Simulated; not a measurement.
What BLYP and CCSD(T) cost for C2H4BFSi

C2H4BFSi (SMILES FC1=CB[SiH2]1) has 9 atoms, and is taken here as neutral and with spin multiplicity 1. A run at the CCSD(T)/def2-TZVPP level (222 basis functions) finished in 2.1 min, on 2 threads of an Arm Neoverse V1. Every run below took under five minutes.

Neighbour distances include: Si–C 1.89 Å, B–Si 2.02 Å, C–F 1.32 Å, C–C 1.36 Å. Single points, run with an electronic-structure code. Hardware for each run: 2 threads of an Arm Neoverse V1.

Method     Basis                       Energy (hartree)  Correlation energy (hartree)  HOMO–LUMO gap (eV)  Dipole (D)  Wall time  Notes
BLYP-D4    def2-TZVPP (222 functions)  −492.78696        –                             3.79                –           3.2 s
revPBE-D4  def2-TZVPP (222 functions)  −492.72936        –                             3.78                –           3.2 s
B97M-V     def2-TZVPP (222 functions)  −492.73480        –                             4.30                –           13 s
r²SCAN-D4  def2-TZVPP (222 functions)  −492.69696        –                             4.24                0.34        7.0 s      also forces
HSE06-D4   def2-TZVPP (222 functions)  −492.46885        –                             5.13                –           4.4 s
LC-ωPBE    def2-TZVPP (222 functions)  −492.59830        –                             10.89               –           3.8 s
PBE0-D4    def2-TZVPP (222 functions)  −492.48608        –                             5.91                –           4.0 s
PBE-QIDH   def2-TZVPP (222 functions)  −492.36116        –                             –                   –           8.0 s      9 frozen orbitals
MP2        def2-QZVPP (418 functions)  −491.99115        −0.82487                      –                   –           28 s       9 frozen orbitals
RPA@PBE    def2-TZVPP (222 functions)  −492.35949        −1.27282                      –                   –           7.5 s      9 frozen orbitals
CCSD(T)    def2-TZVPP (222 functions)  −491.98606        −0.83731                      –                   –           2.1 min    9 frozen orbitals

At the same numerical settings on the same kind of machine, PBE-QIDH/def2-TZVPP took about 2.5 times as long as BLYP-D4/def2-TZVPP, RPA@PBE/def2-TZVPP about 2.4 times and CCSD(T)/def2-TZVPP about 39 times. No ratio to BLYP-D4/def2-TZVPP is drawn for r²SCAN-D4/def2-TZVPP or MP2/def2-QZVPP, since the runs differ in settings.

The CCSD(T)/def2-TZVPP run was launched with:
    dft run in.yaml --threads 2 --pin off --events-out ev --progress --plain --max-ram 4352MiB

Each time is the wall time of a single run on a shared host, where other jobs can slow it. The times of the program are those of a development build of December 2026. Unless noted, its times include a search for a lower state from other starts. Results belong to these settings; their convergence is not shown here.
